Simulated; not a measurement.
What PBE and CCSD(T) cost for CdO2

CdO2 has 3 atoms, and is taken here with a charge of −1 and with spin multiplicity 2. A run at the CCSD(T)/def2-TZVPPD level (136 basis functions) finished in 24 s, on 4 threads of an Arm Neoverse V2, building on an earlier run. Every run below took under a minute.

Neighbour distances: Cd–O 2.61 Å, O–O 1.34 Å. Single points, run with an electronic-structure code. Settings: unrestricted. Each one ran with 4 threads of an Arm Neoverse V2.

Method      Basis                        Energy (hartree)  Correlation energy (hartree)  Wall time  Notes
BLYP-D4     def2-TZVPD (120 functions)   −318.19016        –                             1.1 s      no search from other starts; core potential; started from an earlier run
PBE-D4      def2-TZVPD (120 functions)   −318.08609        –                             0.90 s     no search from other starts; core potential; started from an earlier run
r²SCAN-D4   def2-TZVPD (120 functions)   −318.20461        –                             2.1 s      no search from other starts; core potential; started from an earlier run
HF          STO-3G (37 functions)        −5558.97703       –                             0.40 s     no search from other starts
LC-ωPBE     def2-TZVPD (120 functions)   −318.13158        –                             2.2 s      no search from other starts; core potential; started from an earlier run
PBE0-D4     def2-TZVPD (120 functions)   −318.05127        –                             3.0 s      core potential; started from an earlier run
r²SCAN0-D4  def2-TZVPD (120 functions)   −318.13199        –                             4.4 s      no search from other starts; core potential; started from an earlier run
MP2         def2-TZVPD (120 functions)   −317.53772        −0.97557                      0.85 s     2 frozen orbitals; no search from other starts; core potential; started from an earlier run
RPA@PBE     def2-TZVPD (120 functions)   −317.88812        −1.38480                      1.5 s      2 frozen orbitals; no search from other starts; core potential; started from an earlier run
CCSD(T)     def2-TZVPPD (136 functions)  −317.75909        −1.19673                      24 s       2 frozen orbitals; no search from other starts; core potential; started from an earlier run

No ratio to PBE-D4/def2-TZVPD is drawn for the higher levels, because of different settings or a start from an earlier run. The highest filled level lies above zero in at least one run, where the extra charge is then held only by the finite basis.

The CCSD(T)/def2-TZVPPD run was launched with:
    dft run in.yaml --threads 4 --pin off --events-out ev --progress --plain --max-ram 3916MiB

Times are wall-clock times, each measured once on a shared host, where other jobs can slow it. The times of the program are those of a development build of December 2026. Unless noted, its times include a search for a lower state from other starts. The results hold for the settings shown, and need not be converged.
